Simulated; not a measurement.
# What PBE and HSE06 cost for CuSi32

The system is a supercell of composition CuSi32. A run at the HSE06 level (33 atoms, 1×1×1 shifted k mesh) took 25 s, on 8 threads of an Intel Xeon 6975P-C (Granite Rapids), building on an earlier run. Every run below took under a minute.

Cell: 33 atoms, edges of 9.474 Å, angles of 109.5°, 19.84 Å³ per atom. Single points with forces, run with an electronic-structure code. Settings: a 1×1×1 shifted k mesh; spin-polarised; total moment held. Hardware for each run: 8 threads of an Intel Xeon 6975P-C (Granite Rapids).

| Method | Basis | Gap (eV) | Largest force (eV/Å) | Net moment (μB) | Wall time | Notes |
| --- | --- | --- | --- | --- | --- | --- |
| LDA | PAW (an earlier set), 420 eV | 0.08 | 0.182 | 1.00 | 2.6 s |  |
| PBE | PAW (an earlier set), 550 eV | 0.13 | 0.018 | 1.00 | 3.9 s |  |
| r²SCAN | PAW (an earlier set), 500 eV | 0.22 | 0.109 | 1.00 | 6.0 s |  |
| HSE06 | PAW (an earlier set), 420 eV | – | 0.024 | – | 25 s | started from an earlier run; also populations, field gradients and analysis of states |

No ratio to PBE is drawn for r²SCAN or HSE06, since the runs differ in settings. At one k point in this cell, the results of HSE06 may be off.

The HSE06 run was launched with `dft run input.yaml --threads 8 --pin off --max-ram 18841MiB --backend cpu --events-out ev --progress --plain --runs-dir out`.

Times are wall-clock times, each measured once on a shared host, where other jobs can slow it. The times of the program are those of a development build of December 2026. With spin, its times can include a search for a lower state. Gaps lie between the cell's highest filled and lowest empty level on the k mesh. The 1×1×1 mesh is coarse, and a denser one would cost more. Results belong to these settings; their convergence is not shown here.
